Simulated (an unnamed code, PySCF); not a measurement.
# What r²SCAN and CCSD(T) cost for C3H3BrO2

C3H3BrO2 (SMILES O=C(O)C=CBr) has 9 atoms, and is taken here as neutral and with spin multiplicity 1. A run at the CCSD(T)/def2-SVP level (117 basis functions) took 22 s in the unnamed code, on 2 threads of an Intel Xeon at 2.7 GHz.

Neighbour distances include: C–Br 1.87 Å, C–O 1.21 to 1.35 Å, C–C 1.34 to 1.48 Å, O–H 0.97 Å. Single points, run with the unnamed code. Each one ran with 2 threads of an Intel Xeon at 2.7 GHz.
- MP2 (def2-TZVPP, 245 functions; 14 frozen orbitals): 9.6 s; energy −2838.80691 hartree, correlation energy −1.21000 hartree
- CCSD(T) (def2-SVP, 117 functions; 14 frozen orbitals): 22 s; energy −2838.00517 hartree, correlation energy −1.03906 hartree

No cost ratio is given, since the runs differ in settings.

Another geometry was used too. Neighbour distances include: C–Br 1.87 Å, C–O 1.20 to 1.34 Å, C–C 1.33 to 1.48 Å, O–H 0.97 Å. TDDFT calculation with polarisability, computed with PySCF 2.14.0 (with in-house routines). Settings: def2-SVPD (171 functions); density fitting; PBE0 (6 singlets and 2 triplets). Result: lowest singlet excitation 4.75 eV, HOMO–LUMO gap 6.00 eV.

Another geometry was used too. Neighbour distances include: C–Br 1.87 Å, C–O 1.20 to 1.34 Å, C–C 1.33 to 1.47 Å, O–H 0.97 Å. Single point, run with the unnamed code. Settings: def2-SVP (117 functions); no search from other starts. r²SCAN-D4 took 1.9 s on 2 threads of an Intel Xeon at 2.7 GHz. Result: energy −2840.06452 hartree.

The CCSD(T)/def2-SVP run was launched with `dft run input.yaml --threads 2 --pin off --max-ram 4350MiB --events-out events.jsonl --progress --plain --runs-dir runs`.

Each time is the wall time of a single run on a host shared with other jobs, which makes it rough. The times of the unnamed code are those of a development build of December 2026. Unless noted, its times include a search for a lower state from other starts. The results hold for the settings shown, and need not be converged.
